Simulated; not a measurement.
# How long does full CI take for GeN?

GeN has 2 atoms, and is taken here with a charge of +1 and with spin multiplicity 5, which need not be its ground state. A run at the full CI/cc-pVDZ level (41 basis functions) needed 33 s, on one NVIDIA H100 GPU and 2 threads of an AMD EPYC 7R13 (Zen 3). Every run below took under a minute.

Neighbour distances: Ge–N 2.00 Å. Single points, run with an electronic-structure code.

| Method | Basis | Energy (hartree) | Correlation energy (hartree) | Wall time | Hardware | Notes |
| --- | --- | --- | --- | --- | --- | --- |
| PBE | cc-pVTZ (73 functions) | −2130.88900 | – | 1.4 s | 1 thread, AMD EPYC 7R43 (Zen 3) | unrestricted |
| r²SCAN | cc-pVTZ (73 functions) | −2131.23136 | – | 3.7 s | 1 thread, AMD EPYC 7R43 (Zen 3) | unrestricted |
| HF | cc-pVTZ (73 functions) | −2129.46525 | – | 1.1 s | 1 thread, AMD EPYC 7R43 (Zen 3) | unrestricted |
| B3LYP | cc-pVTZ (73 functions) | −2131.31577 | – | 3.1 s | 1 thread, AMD EPYC 7R43 (Zen 3) | unrestricted |
| PBE0 | cc-pVTZ (73 functions) | −2130.94747 | – | 2.2 s | 1 thread, AMD EPYC 7R43 (Zen 3) | unrestricted |
| ωB97M-V | cc-pVTZ (73 functions) | −2131.14796 | – | 5.5 s | 1 thread, AMD EPYC 7R43 (Zen 3) | unrestricted |
| B2PLYP | cc-pVTZ (73 functions) | −2130.82470 | – | 3.1 s | 1 thread, AMD EPYC 7R43 (Zen 3) | 15 frozen orbitals; unrestricted |
| MP2 | def2-SVP (46 functions) | −2129.33580 | −0.24261 | 0.99 s | 1 thread, AMD EPYC 7R43 (Zen 3) | 10 frozen orbitals; unrestricted; also forces |
| RPA@PBE | cc-pVTZ (73 functions) | −2129.75611 | −0.32450 | 2.0 s | 1 thread, AMD EPYC 7R43 (Zen 3) | 15 frozen orbitals; unrestricted |
| CCSD(T) | cc-pVTZ (73 functions) | −2129.64718 | −0.18193 | 4.2 s | 1 thread, AMD EPYC 7R43 (Zen 3) | 15 frozen orbitals; unrestricted |
| CCSDT | aug-cc-pVDZ (59 functions) | −2129.54129 | −0.15503 | 13 s | 1 thread, AMD EPYC 7R43 (Zen 3) | 15 frozen orbitals; unrestricted |
| CCSDT(Q) | cc-pVTZ (73 functions) | −2129.64847 | −0.18322 | 36 s | 1 thread, AMD EPYC 7R43 (Zen 3) | 15 frozen orbitals; unrestricted |
| CCSDTQ | cc-pVDZ (41 functions) | −2129.53095 | −0.14888 | 15 s | 1 × NVIDIA H100 + 2 threads, AMD EPYC 7R13 (Zen 3) | 15 frozen orbitals; unrestricted |
| full CI | cc-pVDZ (41 functions) | −2129.53055 | – | 33 s | 1 × NVIDIA H100 + 2 threads, AMD EPYC 7R13 (Zen 3) | 15 frozen orbitals; restricted open-shell |

No ratio to PBE/cc-pVTZ is drawn for the higher levels, because of different hardware or settings or searches for a lower state. CCSDT(Q)/cc-pVTZ lies 1.29 millihartree below CCSD(T)/cc-pVTZ.

The full CI/cc-pVDZ run was launched with `dft run in.yaml --threads 2 --pin off --events-out ev --progress --plain --max-ram 49920MiB --backend cuda --devices 0, --max-vram 37GiB`.

Each time is the wall time of a single run on a host shared with other jobs, which makes it rough. Other jobs may have used the GPU too. The times of the program are those of a development build of December 2026. Unless noted, its times include a search for a lower state from other starts. The results hold for the settings shown, and need not be converged.
